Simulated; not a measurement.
# RhAsO4 at 3 levels of theory: results, times and hardware

The system is a crystal of composition RhAsO4. A run at the r²SCAN level (6 atoms, 6×6×8 k mesh) needed 36 s, on 2 threads of an Arm Neoverse V1. Every run below took under a minute.

Cell: 6 atoms, space group Cmmm, edges of 4.534, 4.534 and 3.055 Å, angles of 90°, 90° and 91.4°, 10.47 Å³ per atom. Single points with forces and stress, run with an electronic-structure code.
- LDA (plane waves to 420 eV with PAW; 6×6×8 mesh; no spin polarisation; also Bader charges and fields on a grid): 29 s on 2 threads of an Arm Neoverse V1; no gap, pressure −16.5 GPa, largest force 0.594 eV/Å
- PBE (plane waves to 420 eV with PAW; 4×4×6 mesh; spin-polarised; also populations): 16 s on 1 thread of an Arm Neoverse V1; no gap, pressure −2.6 GPa, largest force 0.322 eV/Å
- r²SCAN (plane waves to 500 eV with PAW; 6×6×8 mesh; no spin polarisation; also Bader charges and fields on a grid): 36 s on 2 threads of an Arm Neoverse V1; no gap, pressure −11.8 GPa, largest force 0.315 eV/Å

No ratio to PBE is drawn for r²SCAN, since the runs differ in hardware and settings.

The r²SCAN run was launched with `dft run input.yaml --threads 2 --pin off --max-ram 4096MiB --backend cpu --events-out ev --progress --plain --runs-dir out`.

Times are wall-clock times, each measured once on a shared host, where other jobs can slow it. The times of the program are those of a development build of December 2026. Some runs may not have reached the lowest state. The results hold for the settings shown, and need not be converged.
